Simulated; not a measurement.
# How long does CCSD(T) take for Al2Si3?

Al2Si3 has 5 atoms, and is taken here as neutral and with spin multiplicity 1. A run at the CCSD(T)/def2-TZVPP level (210 basis functions) took 31 s, on 4 threads of an Arm Neoverse V1, building on an earlier run. Every run below took under a minute.

Neighbour distances: Si–Si 2.26 Å, Al–Si 2.37 to 2.58 Å, Al–Al 2.68 Å. Single points, run with an electronic-structure code. Settings: no search from other starts; started from an earlier run. Hardware for each run: 4 threads of an Arm Neoverse V1.

| Method | Basis | Energy (hartree) | Correlation energy (hartree) | HOMO–LUMO gap (eV) | Dipole (D) | Wall time | Notes |
| --- | --- | --- | --- | --- | --- | --- | --- |
| PBE-D4 | def2-TZVP (185 functions) | −1352.61304 | – | 0.81 | 0.91 | 2.4 s | also forces |
| r²SCAN-D4 | def2-TZVP (185 functions) | −1353.15901 | – | 0.93 | – | 4.8 s |  |
| HF | def2-TZVP (185 functions) | −1350.51303 | – | 5.76 | – | 2.1 s |  |
| PBE0-D4 | def2-TZVP (185 functions) | −1352.70810 | – | 2.02 | – | 3.8 s |  |
| r²SCAN0-D4 | def2-TZVP (185 functions) | −1353.12274 | – | 2.09 | – | 6.0 s |  |
| CCSD(T) | def2-TZVPP (210 functions) | −1351.06890 | −0.55559 | – | – | 31 s | 25 frozen orbitals |

No ratio to PBE-D4/def2-TZVP is drawn for the higher levels, since the runs differ in settings. The T1 diagnostic reaches 0.046, so coupled cluster is less dependable here than usual.

The CCSD(T)/def2-TZVPP run was launched with `dft run in.yaml --threads 4 --pin off --events-out ev --progress --plain --max-ram 4787MiB`.

Times are wall-clock times, each measured once on a shared host, where other jobs can slow it. The times of the program are those of a development build of December 2026. The results hold for the settings shown, and need not be converged.
